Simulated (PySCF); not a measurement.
# The cost of calculations on C4H5Cl3F2

C4H5Cl3F2 (SMILES FC(F)CCC(Cl)(Cl)Cl) has 14 atoms, and is taken here as neutral and with spin multiplicity 1. An NMR calculation at the PBE0/pcSseg-1 level (199 basis functions) took 32 s in PySCF, on 1 thread of an Arm Neoverse V2. Every run below took under a minute.

Neighbour distances: C–Cl 1.78 Å, C–F 1.35 Å, C–C 1.52 to 1.53 Å, C–H 1.09 to 1.10 Å. NMR calculations, computed with PySCF 2.14.0 (with in-house routines). Settings: density fitting. Hardware for each run: 1 thread of an Arm Neoverse V2.

| Method | Basis | Mean C shielding (ppm) | Mean H shielding (ppm) | HOMO–LUMO gap (eV) | Wall time | Notes |
| --- | --- | --- | --- | --- | --- | --- |
| OLYP | def2-SVPD (247 functions) | 109.8 | 28.26 | 5.48 | 47 s |  |
| PW91 | pcSseg-1 (199 functions) | 93.3 | 28.15 | 5.51 | 35 s |  |
| PBE0 | pcSseg-1 (199 functions) | 103.8 | 28.34 | 8.05 | 32 s | also field gradients |

No ratio to OLYP/def2-SVPD is drawn for PBE0/pcSseg-1, since the runs differ in settings.

Times are wall-clock times, each measured once on a shared host, where other jobs can slow it. Results belong to these settings; their convergence is not shown here.
